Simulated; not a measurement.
Timings for C3H5Be: HF and r²SCAN

C3H5Be (SMILES [BeH][C]1CC1) has 9 atoms, and is taken here as neutral and with spin multiplicity 2. A run at the r²SCAN-D4/def2-SVP level (76 basis functions) took 3.3 s, on 1 thread of an Intel Xeon Platinum 8375C (Ice Lake). Every run below took under ten seconds.

Neighbour distances: C–C 1.48 to 1.49 Å, Be–C 1.64 Å, C–H 1.08 Å, Be–H 1.28 Å. Single points, computed with an electronic-structure code. Settings: unrestricted. Each run used 1 thread of an Intel Xeon Platinum 8375C (Ice Lake).

Method     Basis                    Energy (hartree)  Wall time  Notes
r²SCAN-D4  def2-SVP (76 functions)  −131.78175        3.3 s      no search from other starts
HF         STO-3G (25 functions)    −129.46808        0.30 s

No ratio is drawn from the two times, since the runs differ in settings.

The r²SCAN-D4/def2-SVP run was launched with:
    dft run input.yaml --threads 1 --pin off --max-ram 2610MiB --events-out events.jsonl --progress --plain --runs-dir runs

Times are wall-clock times, each measured once on a shared host, where other jobs can slow it. The times of the program are those of a development build of December 2026. Unless noted, its times include a search for a lower state from other starts. The results hold for the settings shown, and need not be converged.
